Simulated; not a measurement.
# Timings for C6H8OS: r²SCAN, CCSD(T) and more

C6H8OS (SMILES CC=C=CC(O)C=S) has 16 atoms, and is taken here as neutral and with spin multiplicity 1. A run at the CCSD(T)/def2-SVP level (156 basis functions) finished in 31 s, on 2 threads of an Intel Xeon 6975P-C (Granite Rapids). Every run below took under a minute.

Neighbour distances include: C–S 1.62 Å, C–O 1.39 Å, C–C 1.31 to 1.53 Å, O–H 0.98 Å. Single points, computed with an electronic-structure code. Each one ran with 2 threads of an Intel Xeon 6975P-C (Granite Rapids).

| Method | Basis | Energy (hartree) | Correlation energy (hartree) | Wall time | Notes |
| --- | --- | --- | --- | --- | --- |
| MP2 | def2-TZVPP (371 functions) | −705.67310 | −1.37688 | 20 s | 12 frozen orbitals |
| CCSD(T) | def2-SVP (156 functions) | −705.03574 | −1.22714 | 31 s | 12 frozen orbitals |

No cost ratio is given, since the runs differ in settings.

Another geometry was used too. Neighbour distances include: C–S 1.62 Å, C–O 1.39 Å, C–C 1.30 to 1.54 Å, O–H 0.97 Å. Single point, run with an electronic-structure code. Settings: def2-SVP (156 functions); no search from other starts. r²SCAN-D4 took 2.3 s on 2 threads of an Intel Xeon 6975P-C (Granite Rapids). Result: energy −706.21964 hartree, HOMO–LUMO gap 2.71 eV.

The CCSD(T)/def2-SVP run was launched with `dft run input.yaml --threads 2 --pin off --max-ram 5220MiB --events-out events.jsonl --progress --plain --runs-dir runs`.

Each time is the wall time of a single run on a shared host, where other jobs can slow it. The program was a development build of December 2026, and later builds may differ in speed. Unless noted, its times include a search for a lower state from other starts. The results hold for the settings shown, and need not be converged.
